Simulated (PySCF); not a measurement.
# The cost of calculations on C2H8F3NSi2

C2H8F3NSi2 (SMILES CN[SiH2][SiH2]C(F)(F)F) has 16 atoms, and is taken here as neutral and with spin multiplicity 1. A TDDFT calculation at the B3LYP/def2-SVPD level (241 basis functions) finished in 92 s in PySCF, on 1 thread of an Arm Neoverse N1. Every run below took under five minutes.

Neighbour distances include: Si–Si 2.32 Å, Si–N 1.72 Å, Si–C 1.95 Å, C–F 1.35 Å. TDDFT calculation with polarisability, computed with PySCF 2.14.0 (with in-house routines). Settings: def2-SVPD (241 functions); density fitting. B3LYP (8 singlets and 3 triplets) took 92 s on 1 thread of an Arm Neoverse N1. Result: lowest singlet excitation 4.79 eV, HOMO–LUMO gap 5.83 eV.

The geometry is the same as above. NMR calculation with field gradients, computed with PySCF 2.14.0 (with in-house routines). Settings: pcSseg-1 (190 functions); density fitting. PBE0 took 52 s on 1 thread of an Arm Neoverse N1. Result: mean C shielding 98.3 ppm, mean H shielding 28.37 ppm, HOMO–LUMO gap 6.21 eV.

Times are wall-clock times, each measured once on a shared host, where other jobs can slow it. Results belong to these settings; their convergence is not shown here.
